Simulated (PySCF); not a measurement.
# The cost of calculations on C3H8S2Si

C3H8S2Si (SMILES CSC=CS[SiH3]) has 14 atoms, and is taken here as neutral and with spin multiplicity 1. A TDDFT calculation at the PBE0/def2-SVPD level (202 basis functions) finished in 24 s in PySCF, on 1 thread of an Arm Neoverse V2. Every run below took under a minute.

Neighbour distances include: Si–S 2.16 Å, C–S 1.75 to 1.82 Å, C–C 1.33 Å, Si–H 1.45 to 1.46 Å. TDDFT calculations with polarisability, computed with PySCF 2.14.0 (with in-house routines). Settings: def2-SVPD (202 functions); density fitting. Each one ran with 1 thread of an Arm Neoverse V2.

| Method | Lowest singlet excitation (eV) | HOMO–LUMO gap (eV) | Wall time | Notes |
| --- | --- | --- | --- | --- |
| LC-ωPBE | 5.18 | 10.24 | 30 s | 3 singlets; Tamm–Dancoff |
| PBE0 | 4.59 | 5.61 | 24 s | 6 singlets and 2 triplets |

No ratio is drawn from the two times, since the runs differ in settings.

Times are wall-clock times, each measured once on a shared host, where other jobs can slow it. The results hold for the settings shown, and need not be converged.
